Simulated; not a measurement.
What LDA and CCSD(T) cost for C6H16F2HfN2

C6H16F2HfN2 (SMILES CC(C)[NH][Hf]([F])([F])[NH]C(C)C) has 27 atoms, and is taken here as neutral and with spin multiplicity 1. A run at the CCSD(T)/def2-TZVPP level (590 basis functions) finished in 82 s, on one NVIDIA H100 GPU and 11 threads of an AMD EPYC 7R13 (Zen 3). Every run below took under five minutes.

Neighbour distances include: Hf–F 1.93 Å, Hf–N 2.03 Å, C–N 1.46 Å, C–C 1.52 Å. Single points, run with an electronic-structure code. Settings: core potential. Each run used one NVIDIA H100 GPU and 11 threads of an AMD EPYC 7R13 (Zen 3).

Method      Basis                        Energy (hartree)  Correlation energy (hartree)  HOMO–LUMO gap (eV)  Dipole (D)  Wall time  Notes
LDA         def2-TZVPP (590 functions)   −591.45158        –                             4.19                –           2.2 s
BLYP-D4     def2-TZVPP (590 functions)   −595.80740        –                             4.33                –           2.0 s
B97M-V      def2-TZVPP (590 functions)   −595.90612        –                             4.94                –           2.9 s
r²SCAN-D4   def2-TZVPP (590 functions)   −595.71858        –                             4.85                2.94        2.7 s      also forces
HSE06-D4    def2-TZVPP (590 functions)   −595.33773        –                             5.82                –           2.5 s
PBE0-D4     def2-TZVPP (590 functions)   −595.36930        –                             6.61                –           2.0 s
r²SCANh-D4  def2-TZVPP (590 functions)   −595.67495        –                             5.70                –           2.4 s
PBE-QIDH    def2-TZVPP (590 functions)   −595.20769        –                             –                   –           3.2 s      10 frozen orbitals
MP2         def2-QZVPP (1131 functions)  −594.79694        −2.50420                      –                   –           6.0 s      10 frozen orbitals
RPA@PBE     def2-TZVPP (590 functions)   −595.79396        −3.66568                      –                   –           4.3 s      10 frozen orbitals
CCSD(T)     def2-TZVPP (590 functions)   −594.73687        −2.47008                      –                   –           82 s       10 frozen orbitals

No ratio to LDA/def2-TZVPP is drawn for the higher levels, because of different settings or a GPU on a shared host.

The CCSD(T)/def2-TZVPP run was launched with:
    dft run in.yaml --threads 11 --pin off --events-out ev --progress --plain --max-ram 120832MiB --backend cuda --devices 0, --max-vram 75GiB

Times are wall-clock times, each measured once on a shared host, where other jobs can slow it. The times of the program are those of a development build of December 2026. Unless noted, its times include a search for a lower state from other starts. Results belong to these settings; their convergence is not shown here.
